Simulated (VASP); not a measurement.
GaAs: elastic constants with PBEsol

GaAs:

```
CELL_PARAMETERS angstrom
-2.47805 2.63170 1.48483
2.47805 -2.63170 1.48483
2.47805 2.63170 -1.48483
ATOMIC_POSITIONS crystal
As 0.95242 0.95242 0.00000
Ga 0.60206 0.10206 0.50000
```

```
Program                   : VASP 6.6.1
Task                      : elastic constants
Functional                : PBEsol
Potentials or basis       : VASP PAW PBE potentials, release 64 (As, Ga_d)
Cutoff                    : 500 eV
k mesh                    : 7 × 7 × 7
Occupations               : fermi-dirac, width 0.05 eV
Spin                      : no spin polarisation
Dipole correction         : no
Ions in elastic constants : relaxed
Further INCAR settings    : ALGO = Normal; EDIFF = 1e-08; NBANDS = 16; IBRION = 6; POTIM = 0.015; NSW = 1; ISIF = 3
```

- Voigt bulk modulus: 62 GPa
- Highest phonon frequency at Γ, LO-TO splitting left out: 158 cm⁻¹

Phonon frequencies in cm⁻¹ (negative: imaginary):
```csv
q point,frequencies
"(0.000, 0.000, 0.000)",0 0 0 67 143 158
```

Elastic tensor in Voigt notation (GPa, in the Cartesian axes of the cell as first typed):
```
115  41  49   0   0   0
 41 153  27   0   0   0
 49  27  60   0   0   0
  0   0   0  44   0   0
  0   0   0   0  35   0
  0   0   0   0   0  71
```

Clamped-ion elastic tensor (GPa):
```
142  19  56   0   0   0
 19 170  21   0   0   0
 56  21  61   0   0   0
  0   0   0  45   0   0
  0   0   0   0  43   0
  0   0   0   0   0  71
```

Wall time 15 min on 1 thread of Oxide Virtual Turin-like Processor, on a shared host, peak memory 0.24 GiB.

Pressure term: the pressures along x, y and z are −1.0, −2.1 and −7.5 GPa, from OUTCAR's first "in kB" line. With IBRION = 6, VASP's tables follow a convention in which the nine constants of the upper-left block (C11, C12, …, C33) lack the cell's pressure, while stability, moduli and sound speeds follow from the slopes of stress against strain, which include it. So each of those nine had the mean of the pressures along its two axes added, and the others, such as C44, are unchanged. For a stress that isn't hydrostatic this is approximate, and the constants may still be off by about 6.5 GPa. That makes C11 115 GPa in place of 116, and the Voigt bulk modulus 62 GPa in place of 66.

Caveat: the cell is under stress, which shifts elastic constants; the PAW data sets were made with another functional, which shifts forces and pressure a little.
